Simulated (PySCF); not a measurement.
# What mPW1PW91 and PBE0 cost for C7H5FO

C7H5FO (SMILES C#CC(F)=C(C#C)OC) has 14 atoms, and is taken here as neutral and with spin multiplicity 1. An NMR calculation at the PBE0/pcSseg-1 level (178 basis functions) took 63 s in PySCF, on 1 thread of an Intel Xeon at 2.5 GHz.

Neighbour distances: C–F 1.35 Å, C–O 1.37 to 1.41 Å, C–C 1.20 to 1.42 Å, C–H 1.05 to 1.10 Å. NMR calculation, computed with PySCF 2.14.0 (with in-house routines). Settings: pcSseg-1 (178 functions); density fitting. PBE0 took 63 s on 1 thread of an Intel Xeon at 2.5 GHz. Result: mean C shielding 83.0 ppm, mean H shielding 27.85 ppm, HOMO–LUMO gap 4.91 eV.

Another geometry was used too. Neighbour distances: C–F 1.36 Å, C–O 1.36 to 1.41 Å, C–C 1.20 to 1.41 Å, C–H 1.05 to 1.09 Å. NMR calculation, run with PySCF 2.14.0 (with in-house routines). Settings: pcseg-1 (151 functions); density fitting. mPW1PW91 took 16 s on 1 thread of an Intel Xeon Platinum 8488C (Sapphire Rapids). Result: mean C shielding 94.6 ppm, mean H shielding 27.88 ppm, HOMO–LUMO gap 4.74 eV.

Each time is the wall time of a single run on a host shared with other jobs, which makes it rough. The results hold for the settings shown, and need not be converged.
